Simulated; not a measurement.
# Timings for Y2Ti34O72: r²SCAN and HSE06

The system is a supercell of composition Y2Ti34O72. A run at the HSE06 level (108 atoms, 1×1×1 shifted k mesh) needed 1.8 min, on one NVIDIA H100 GPU and 4 threads of an AMD EPYC 7R13 (Zen 3). Every run below took under five minutes.

Cell: 108 atoms, edges of 11.311, 11.311 and 9.548 Å, angles of 90°, 11.31 Å³ per atom. Single points with forces, populations and analysis of states, computed with an electronic-structure code. Settings: a 1×1×1 shifted k mesh; no spin polarisation; symmetry off. Hardware for each run: one NVIDIA H100 GPU and 4 threads of an AMD EPYC 7R13 (Zen 3).
- r²SCAN (plane waves to 500 eV with PAW): 12 s; gap 0.04 eV, largest force 0.125 eV/Å
- HSE06 (plane waves to 420 eV with PAW): 1.8 min; gap 0.32 eV, largest force 0.997 eV/Å

No ratio is drawn from the two times, since the runs differ in settings. At one k point in this cell, the results of HSE06 may be off.

The HSE06 run was launched with `dft run in.yaml --threads 4 --pin off --max-ram 61750MiB --runs-dir r --events-out ev --progress --plain --backend cuda --devices 0, --max-vram 37GiB`.

Times are wall-clock times, each measured once on a host shared with other jobs, which makes it rough. Other jobs may have used the GPU too. The program was a development build of December 2026, and later builds may differ in speed. Gaps lie between the cell's highest filled and lowest empty level on the k mesh. The results hold for the settings shown, and need not be converged.
